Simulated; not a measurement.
# TaRhSn: results and run times by method

The system is a crystal of composition TaRhSn. A relaxation of cell and atoms at the r²SCAN level (3 atoms, 8×8×8 k mesh) took 48 s, on 1 thread of an Intel Xeon Platinum 8375C (Ice Lake). Every run below took under a minute.

Starting cell: 3 atoms, space group F-43m, edges of 4.357 Å, angles of 60°, 19.50 Å³ per atom. Relaxations of cell and atoms, computed with an electronic-structure code. Settings: an 8×8×8 k mesh; no spin polarisation.

| Method | Basis | Relaxed volume (Å³/atom) | Gap (eV) | Wall time | Hardware |
| --- | --- | --- | --- | --- | --- |
| PBE | PAW, 420 eV | 19.80 | 1.05 | 22 s | 1 thread, Arm Neoverse V2 |
| r²SCAN | PAW, 500 eV | 19.43 | 1.22 | 48 s | 1 thread, Intel Xeon Platinum 8375C (Ice Lake) |

No cost ratio is given, since the runs differ in hardware and settings.

The r²SCAN run was launched with `dft run input.yaml --threads 1 --pin off --max-ram 2560MiB --backend cpu --events-out ev --progress --plain --runs-dir out`.

Each time is the wall time of a single run on a host shared with other jobs, which makes it rough. The times of the program are those of a development build of December 2026. Gaps are read on the k mesh, which can miss the band edges. The results hold for the settings shown, and need not be converged.
